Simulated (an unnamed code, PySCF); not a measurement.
# Timings for C5H5NO2: r²SCAN, CCSD(T) and more

C5H5NO2 (SMILES Nc1coccc1=O) has 13 atoms, and is taken here as neutral and with spin multiplicity 1. A run at the CCSD(T)/def2-SVP level (137 basis functions) needed 34 s in the unnamed code, on 4 threads of an Arm Neoverse V1.

Neighbour distances include: C–O 1.23 to 1.36 Å, C–N 1.36 Å, C–C 1.36 to 1.49 Å, N–H 1.01 to 1.02 Å. Single points, run with the unnamed code. Hardware for each run: 4 threads of an Arm Neoverse V1.
- MP2 (def2-TZVPP, 318 functions; 8 frozen orbitals): 11 s; energy −397.99575 hartree, correlation energy −1.44769 hartree
- CCSD(T) (def2-SVP, 137 functions; 8 frozen orbitals): 34 s; energy −397.34286 hartree, correlation energy −1.25447 hartree

No ratio is drawn from the two times, since the runs differ in settings.

Another geometry was used too. Neighbour distances include: C–O 1.22 to 1.35 Å, C–N 1.36 Å, C–C 1.35 to 1.48 Å, N–H 1.00 to 1.01 Å. NMR calculation, computed with PySCF 2.14.0 (with in-house routines). Settings: pcSseg-1 (161 functions); density fitting; PBE0. Result: mean C shielding 40.3 ppm, mean H shielding 25.92 ppm, HOMO–LUMO gap 5.19 eV.

Neighbour distances include: C–O 1.22 to 1.35 Å, C–N 1.36 Å, C–C 1.35 to 1.48 Å, N–H 1.00 to 1.01 Å. Single point, computed with the unnamed code. Settings: def2-SVP (137 functions); no search from other starts. r²SCAN-D4 took 2.0 s on 4 threads of an Arm Neoverse V1. Result: energy −398.21220 hartree.

The CCSD(T)/def2-SVP run was launched with `dft run input.yaml --threads 4 --pin off --max-ram 7830MiB --events-out events.jsonl --progress --plain --runs-dir runs`.

Each time is the wall time of a single run on a host shared with other jobs, which makes it rough. The unnamed code was a development build of December 2026, and later builds may differ in speed. Unless noted, its times include a search for a lower state from other starts. Results belong to these settings; their convergence is not shown here.
